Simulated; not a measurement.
CH3Cl2FMoO2: results and run times by method

CH3Cl2FMoO2 (SMILES C[O][Mo](=[O])([F])([Cl])[Cl]) has 10 atoms, and is taken here as neutral and with spin multiplicity 1. A run at the CCSD(T)/def2-SVP level (138 basis functions) took 41 s, on 4 threads of an Arm Neoverse V2. Every run below took under a minute.

Neighbour distances include: Mo–Cl 2.29 to 2.30 Å, Mo–F 1.86 Å, Mo–O 1.64 to 1.83 Å, C–O 1.40 Å. Single points, computed with an electronic-structure code. Settings: core potential. Hardware for each run: 4 threads of an Arm Neoverse V2.

Method      Basis                       Energy (hartree)  Correlation energy (hartree)  HOMO–LUMO gap (eV)  Dipole (D)  Wall time  Notes
LDA         def2-TZVPP (306 functions)  −1274.06305       –                             2.41                –           2.5 s
BLYP-D4     def2-TZVPP (306 functions)  −1279.15976       –                             2.38                –           4.2 s
B97M-V      def2-TZVPP (306 functions)  −1278.87901       –                             2.78                –           20 s
r²SCAN-D4   def2-TZVPP (306 functions)  −1279.04760       –                             2.70                3.77        9.5 s      also forces
HSE06-D4    def2-TZVPP (306 functions)  −1278.53400       –                             3.61                –           7.0 s
PBE0-D4     def2-TZVPP (306 functions)  −1278.56269       –                             4.38                –           7.0 s
r²SCAN0-D4  def2-TZVPP (306 functions)  −1278.90688       –                             4.57                –           12 s
B2PLYP      def2-TZVPP (306 functions)  −1278.66145       –                             –                   –           13 s       14 frozen orbitals
MP2         def2-TZVPP (306 functions)  −1277.47865       −1.91273                      –                   –           8.5 s      14 frozen orbitals
RPA@PBE     def2-TZVPP (306 functions)  −1278.24899       −2.80826                      –                   –           13 s       14 frozen orbitals
CCSD(T)     def2-SVP (138 functions)    −1276.31965       −1.46882                      –                   –           41 s       14 frozen orbitals

At the same numerical settings on the same kind of machine, B2PLYP/def2-TZVPP took about 5.2 times as long as LDA/def2-TZVPP, MP2/def2-TZVPP about 3.4 times and RPA@PBE/def2-TZVPP about 5.0 times. No ratio to LDA/def2-TZVPP is drawn for r²SCAN-D4/def2-TZVPP or CCSD(T)/def2-SVP, since the runs differ in settings.

The CCSD(T)/def2-SVP run was launched with:
    dft run in.yaml --threads 4 --pin off --events-out ev --progress --plain --max-ram 11315MiB

Each time is the wall time of a single run on a shared host, where other jobs can slow it. The program was a development build of December 2026, and later builds may differ in speed. Unless noted, its times include a search for a lower state from other starts. The results hold for the settings shown, and need not be converged.
